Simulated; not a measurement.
How long does r²SCAN take for AlO3?

The system is a crystal of composition AlO3. A run at the r²SCAN level (8 atoms, 8×8×6 k mesh) took 94 s, on 1 thread of an Intel Xeon at 2.7 GHz. Every run below took under five minutes.

Starting cell: 8 atoms, space group Cmcm, edges of 8.898, 8.898 and 2.973 Å, angles of 90°, 90° and 160.8°, 9.69 Å³ per atom. Relaxation of cell and atoms, computed with an electronic-structure code. Settings: plane waves to 420 eV with PAW; a 5×5×5 k mesh; no spin polarisation. PBE took 49 s on 1 thread of an Intel Xeon at 2.7 GHz. Result: relaxed volume 8.94 Å³/atom, no gap.

Another cell: 8 atoms, space group Cmcm, edges of 6.345, 6.345 and 5.969 Å, angles of 90°, 90° and 144.9°, 17.29 Å³ per atom. Single point with forces, stress and populations, run with an electronic-structure code. Settings: plane waves to 500 eV with PAW; an 8×8×6 k mesh; spin-polarised. r²SCAN took 94 s on 1 thread of an Intel Xeon at 2.7 GHz. Result: gap 0.53 eV, pressure −2.8 GPa, largest force 0.505 eV/Å, net moment 2.00 μB.

The forces show that the atoms are well away from equilibrium.

The r²SCAN run was launched with:
    dft run input.yaml --threads 1 --pin off --max-ram 2560MiB --backend cpu --events-out ev --progress --plain --runs-dir out

Times are wall-clock times, each measured once on a host shared with other jobs, which makes it rough. The program was a development build of December 2026, and later builds may differ in speed. With spin, its times can include a search for a lower state. Gaps are read on the k mesh, which can miss the band edges. Some runs may not have reached the lowest state. Results belong to these settings; their convergence is not shown here.
